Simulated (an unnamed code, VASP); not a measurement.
# Timings for BeCd2O3: r²SCAN

The system is a crystal of composition BeCd2O3. A relaxation of cell and atoms at the r²SCAN+rVV10 level (6 atoms, 10×10×10 k mesh) finished in 3.6 h in VASP, with 1 MPI rank on an Intel Xeon.

Starting cell: 6 atoms, space group Immm, edges of 5.472 Å, angles of 149.1°, 129.4° and 60.5°, 10.75 Å³ per atom. Relaxation of cell and atoms, run with VASP 6.6.1. Settings: plane waves to 660 eV with PAW (Be, Cd, O); a 10×10×10 k mesh; no spin polarisation. r²SCAN+rVV10 took 3.6 h with 1 MPI rank on an Intel Xeon. Result: relaxed volume 10.85 Å³/atom, gap 0.66 eV.

The time of r²SCAN+rVV10 includes a first relaxation with PBE, which took 52 min.

Starting cell: 6 atoms, space group Immm, edges of 5.686 Å, angles of 146.7°, 132.1° and 59.5°, 12.36 Å³ per atom. Relaxation of cell and atoms, run with the unnamed code. Further output: fields on a grid. Settings: plane waves to 420 eV with PAW; an 8×8×8 k mesh; no spin polarisation; PBEsol. Result: relaxed volume 10.75 Å³/atom, gap 0.20 eV.

Each step of the r²SCAN+rVV10 run was launched with `mpirun -np 1 vasp_std > vasp.out`.

Times are wall-clock times, each measured once on a shared host, where other jobs can slow it. Gaps are read on the k mesh, which can miss the band edges. The results hold for the settings shown, and need not be converged.
